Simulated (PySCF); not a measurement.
# The cost of calculations on C6H15NOSi

C6H15NOSi (SMILES CC(=O)N[SiH2]C(C)(C)C) has 24 atoms, and is taken here as neutral and with spin multiplicity 1. An NMR calculation at the B3LYP/pcSseg-1 level (235 basis functions) took 96 s in PySCF, on 1 thread of an Arm Neoverse N1. Every run below took under five minutes.

Neighbour distances include: Si–N 1.78 Å, Si–C 1.90 Å, C–O 1.22 Å, C–N 1.37 Å. NMR calculations, computed with PySCF 2.14.0 (with in-house routines). Settings: pcSseg-1 (235 functions); density fitting. Each one ran with 1 thread of an Arm Neoverse N1.

| Method | Mean C shielding (ppm) | Mean H shielding (ppm) | HOMO–LUMO gap (eV) | Wall time | Notes |
| --- | --- | --- | --- | --- | --- |
| B3LYP | 128.6 | 29.57 | 7.40 | 96 s |  |
| PBE0 | 134.2 | 29.34 | 8.06 | 1.7 min | continuum solvent, chloroform |

No cost ratio is given, since the runs differ in settings.

Times are wall-clock times, each measured once on a host shared with other jobs, which makes it rough. The results hold for the settings shown, and need not be converged.
